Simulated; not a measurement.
In2AlAs3 at 4 levels of theory: results, times and hardware

The system is a crystal of composition In2AlAs3. A run at the HSE06 level (6 atoms, 6×6×6 k mesh) finished in 3.1 min, on one NVIDIA H100 GPU and 2 threads of an AMD EPYC 7R13 (Zen 3).

Cell: 6 atoms, space group I-4m2, edges of 9.438 Å, angles of 154.2°, 154.2° and 36.8°, 26.46 Å³ per atom. Single points with forces and stress, run with an electronic-structure code. Settings: no spin polarisation.

Method  Basis        k mesh  Gap (eV)  Pressure (GPa)  Largest force (eV/Å)  Wall time  Hardware                                            Notes
PBE     PAW, 420 eV  8×8×8   0.30      2.0             0.049                 23 s       2 threads, AMD EPYC 7R13 (Zen 3)                    also bands on a path
r²SCAN  PAW, 500 eV  6×6×6   0.78      0.0             0.002                 13 s       4 threads, Arm Neoverse V1
HSE06   PAW, 420 eV  6×6×6   1.05      0.0             0.040                 3.1 min    1 × NVIDIA H100 + 2 threads, AMD EPYC 7R13 (Zen 3)  also bands on a path
PBE0    PAW, 420 eV  6×6×6   1.60      −0.1            0.052                 2.8 min    1 × NVIDIA H100 + 2 threads, AMD EPYC 7R13 (Zen 3)  also bands on a path

No ratio to PBE is drawn for r²SCAN, HSE06 or PBE0, since the runs differ in hardware and settings.

Starting cell: 6 atoms, space group I-4m2, edges of 9.542 Å, angles of 154.2°, 154.2° and 36.8°, 27.36 Å³ per atom. Relaxation of cell and atoms, computed with an electronic-structure code. Settings: plane waves to 500 eV with PAW; an 8×8×8 k mesh; no spin polarisation. r²SCAN took 1.9 min on 2 threads of an AMD EPYC 7R13 (Zen 3). Result: relaxed volume 26.46 Å³/atom, gap 0.78 eV.

The r²SCAN (relaxation) run was launched with:
    dft run input.yaml --threads 2 --pin off --max-ram 18432MiB --backend cpu --events-out ev --progress --plain --runs-dir out

Times are wall-clock times, each measured once on a host shared with other jobs, which makes it rough. Other jobs may have used the GPU too. The program was a development build of December 2026, and later builds may differ in speed. Gaps are read on the k mesh, which can miss the band edges. The results hold for the settings shown, and need not be converged.
